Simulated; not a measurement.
# GaAlNH7O: results and run times by method

GaAlNH7O has 11 atoms, and is taken here as neutral and with spin multiplicity 1. A geometry optimisation at the B3LYP-D4/def2-SVP level (113 basis functions) needed 49 s, on 4 threads of an Arm Neoverse V1.

Neighbour distances at the start include: Ga–N 1.90 Å, Al–O 1.72 Å, Ga–H 1.56 to 1.57 Å, Al–H 1.58 to 1.59 Å. No bond of normal length joins GaNH4 and AlH3O, which come within 2.25 Å. Geometry optimisation, computed with an electronic-structure code. Settings: def2-SVP (113 functions). B3LYP-D4 took 49 s on 4 threads of an Arm Neoverse V1. Result: energy −2301.18954 hartree, dipole 2.00 D.

Neighbour distances at the start include: Ga–N 1.90 Å, Al–O 1.73 Å, Ga–H 1.57 Å, Al–H 1.59 to 1.60 Å. No bond of normal length joins GaNH4 and AlH3O, which come within 2.25 Å. Geometry optimisation, computed with an electronic-structure code. Settings: def2-SVP (113 functions). PBE took 92 s on 2 threads of an Arm Neoverse V1. Result: energy −2300.52904 hartree, dipole 5.20 D.

The B3LYP-D4 run was launched with `dft run input.yaml --threads 4 --pin off --max-ram 5120MiB --backend cpu --events-out ev --progress --plain --runs-dir out`.

Times are wall-clock times, each measured once on a host shared with other jobs, which makes it rough. The program was a development build of December 2026, and later builds may differ in speed. Unless noted, its times include a search for a lower state from other starts. The results hold for the settings shown, and need not be converged.
